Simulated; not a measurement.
# The cost of calculations on CH7AlN2Sn

CH7AlN2Sn has 12 atoms, and is taken here as neutral and with spin multiplicity 1. A run at the CCSD(T)/def2-TZVPP level (283 basis functions) finished in 13 s, on one NVIDIA H100 GPU and 2 threads of an AMD EPYC 7R13 (Zen 3). Every run below took under a minute.

Neighbour distances include: Al–Sn 2.81 Å, Sn–N 2.23 Å, Al–N 1.95 Å, C–N 1.30 to 1.35 Å. Single points, computed with an electronic-structure code. Settings: core potential. Each one ran with one NVIDIA H100 GPU and 2 threads of an AMD EPYC 7R13 (Zen 3).

| Method | Basis | Energy (hartree) | Correlation energy (hartree) | HOMO–LUMO gap (eV) | Dipole (D) | Wall time | Notes |
| --- | --- | --- | --- | --- | --- | --- | --- |
| PBE-D4 | def2-TZVPP (283 functions) | −608.31084 | – | 3.31 | 2.81 | 4.0 s | also forces |
| r²SCAN-D4 | def2-TZVPP (283 functions) | −608.60165 | – | 3.72 | 2.91 | 4.4 s | also forces |
| B3LYP-D4 | def2-TZVPP (283 functions) | −608.74952 | – | 4.82 | 2.79 | 3.6 s | also forces |
| PBE0-D4 | def2-TZVPP (283 functions) | −608.35133 | – | 5.19 | – | 3.3 s |  |
| ωB97X-V | def2-TZVPP (283 functions) | −608.52443 | – | 9.37 | – | 4.7 s |  |
| B2PLYP | def2-TZVPP (283 functions) | −608.17634 | – | – | – | 4.5 s | 12 frozen orbitals |
| MP2 | def2-QZVPP (533 functions) | −607.45195 | −1.25121 | – | – | 6.0 s | 12 frozen orbitals |
| CCSD(T) | def2-TZVPP (283 functions) | −607.24982 | −1.06483 | – | – | 13 s | 12 frozen orbitals |

No ratio to PBE-D4/def2-TZVPP is drawn for the higher levels, because of different settings or a GPU on a shared host.

The CCSD(T)/def2-TZVPP run was launched with `dft run in.yaml --threads 2 --pin off --events-out ev --progress --plain --max-ram 22528MiB --backend cuda --devices 0, --max-vram 18GiB`.

Each time is the wall time of a single run on a shared host, where other jobs can slow it. Other jobs may have used the GPU too. The times of the program are those of a development build of December 2026. Unless noted, its times include a search for a lower state from other starts. Results belong to these settings; their convergence is not shown here.
